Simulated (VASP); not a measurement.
# RbTlS at 2 levels of theory: results, times and hardware

The system is a crystal of composition RbTlS. A run at the r²SCAN level (3 atoms, 6×6×6 k mesh) took 3.0 min in VASP, with 1 MPI rank on an Intel Xeon. Every run below took under five minutes.

Cell: 3 atoms, space group R3m, edges of 5.056 Å, angles of 70.6°, 37.14 Å³ per atom. Single points with forces and stress, run with VASP 6.6.1. Settings: a 6×6×6 k mesh; no spin polarisation. Each run used 1 MPI rank on an Intel Xeon.

| Method | Basis | Gap (eV) | Pressure (GPa) | Largest force (eV/Å) | Wall time | Notes |
| --- | --- | --- | --- | --- | --- | --- |
| PBE | PAW (Rb_sv, S, Tl_d), 500 eV | 1.79 | 0.0 | 0.003 | 49 s |  |
| r²SCAN | PAW (Rb_sv, S, Tl_d), 550 eV | 2.04 | −0.7 | 0.072 | 3.0 min | also fields on a grid |

No cost ratio is given, since the runs differ in settings. The time of r²SCAN includes a first step with PBE, which took 50 s.

Each step of the r²SCAN run was launched with `mpirun -np 1 vasp_std > vasp.out`.

Each time is the wall time of a single run on a shared host, where other jobs can slow it. Gaps are read on the k mesh, which can miss the band edges. The results hold for the settings shown, and need not be converged.
